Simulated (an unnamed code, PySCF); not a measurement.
# CH6Al2: results and run times by method

CH6Al2 (SMILES [AlH2][CH2][AlH2]) has 9 atoms, and is taken here as neutral and with spin multiplicity 1. A run at the CCSD(T)/def2-TZVPP level (199 basis functions) needed 25 s in the unnamed code, on 2 threads of an Arm Neoverse V2. Every run below took under a minute.

Neighbour distances: Al–C 1.94 Å, Al–H 1.59 Å, C–H 1.10 Å. Single points, run with the unnamed code. Each one ran with 2 threads of an Arm Neoverse V2.

| Method | Basis | Energy (hartree) | Correlation energy (hartree) | HOMO–LUMO gap (eV) | Dipole (D) | Wall time | Notes |
| --- | --- | --- | --- | --- | --- | --- | --- |
| LDA | def2-TZVPP (199 functions) | −524.04148 | – | 4.08 | – | 1.1 s |  |
| BLYP-D4 | def2-TZVPP (199 functions) | −526.56318 | – | 4.15 | – | 1.9 s |  |
| B97M-V | def2-TZVPP (199 functions) | −526.47508 | – | 4.63 | – | 8.0 s |  |
| r²SCAN-D4 | def2-TZVPP (199 functions) | −526.49281 | – | 4.75 | 1.15 | 4.4 s | also forces |
| BHLYP-D4 | def2-TZVPP (199 functions) | −526.56143 | – | 7.93 | – | 2.4 s |  |
| HSE06-D4 | def2-TZVPP (199 functions) | −526.27791 | – | 5.35 | – | 2.5 s |  |
| PBE0-D4 | def2-TZVPP (199 functions) | −526.29361 | – | 6.11 | – | 2.4 s |  |
| B2PLYP | def2-TZVPP (199 functions) | −526.29860 | – | – | – | 3.9 s | 11 frozen orbitals |
| MP2 | def2-QZVPP (377 functions) | −525.59114 | −0.36816 | – | – | 13 s | 11 frozen orbitals |
| RPA@PBE | def2-TZVPP (199 functions) | −525.83610 | −0.66750 | – | – | 3.8 s | 11 frozen orbitals |
| CCSD(T) | def2-TZVPP (199 functions) | −525.60884 | −0.40237 | – | – | 25 s | 11 frozen orbitals |

On like hardware and at like settings, B2PLYP/def2-TZVPP took about 3.7 times as long as LDA/def2-TZVPP, RPA@PBE/def2-TZVPP about 3.6 times and CCSD(T)/def2-TZVPP about 24 times. No ratio to LDA/def2-TZVPP is drawn for r²SCAN-D4/def2-TZVPP or MP2/def2-QZVPP, since the runs differ in settings.

Another geometry was used too. Neighbour distances: Al–C 1.89 Å, Al–H 1.50 Å, C–H 1.09 Å. Single point, computed with PySCF 2.14.0. Settings: def2-TZVP (141 functions); density fitting with cc-pvdz-jkfit. G₀W₀@B97-K result: HOMO–LUMO gap 9.98 eV.

The GW gap is that between quasiparticle levels.

The CCSD(T)/def2-TZVPP run was launched with `dft run in.yaml --threads 2 --pin off --events-out ev --progress --plain --max-ram 4352MiB`.

Times are wall-clock times, each measured once on a host shared with other jobs, which makes it rough. The unnamed code was a development build of December 2026, and later builds may differ in speed. Unless noted, its times include a search for a lower state from other starts. Results belong to these settings; their convergence is not shown here.
